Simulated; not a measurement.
What PBE and CCSD(T) cost for CH3OSe

CH3OSe has 6 atoms, and is taken here with a charge of +1 and with spin multiplicity 1. A run at the CCSD(T)/def2-TZVPP level (152 basis functions) took 43 s, on 2 threads of an Arm Neoverse V1. Every run below took under a minute.

Neighbour distances: C–Se 1.79 Å, C–O 1.43 Å, Se–H 1.49 Å, O–H 0.98 Å. Single points, computed with an electronic-structure code. Settings: def2-TZVPP (152 functions). Each one ran with 2 threads of an Arm Neoverse V1.

Method     Energy (hartree)  Correlation energy (hartree)  HOMO–LUMO gap (eV)  Wall time  Notes
PBE-D4     −2515.82624       –                             –                   1.8 s
r²SCAN-D4  −2516.23602       –                             –                   3.9 s
B3LYP-D4   −2516.34989       –                             –                   2.6 s
PBE0-D4    −2515.89685       –                             5.43                2.4 s
ωB97M-V    −2516.13093       –                             –                   8.5 s
CCSD(T)    −2514.66173       −0.70234                      –                   43 s       11 frozen orbitals

With matching settings and hardware, r²SCAN-D4 took about 2.2 times as long as PBE-D4, ωB97M-V about 4.7 times and CCSD(T) about 24 times.

The CCSD(T) run was launched with:
    dft run in.yaml --threads 2 --pin off --events-out ev --progress --plain --max-ram 4352MiB

Times are wall-clock times, each measured once on a host shared with other jobs, which makes it rough. The times of the program are those of a development build of December 2026. Unless noted, its times include a search for a lower state from other starts. The results hold for the settings shown, and need not be converged.
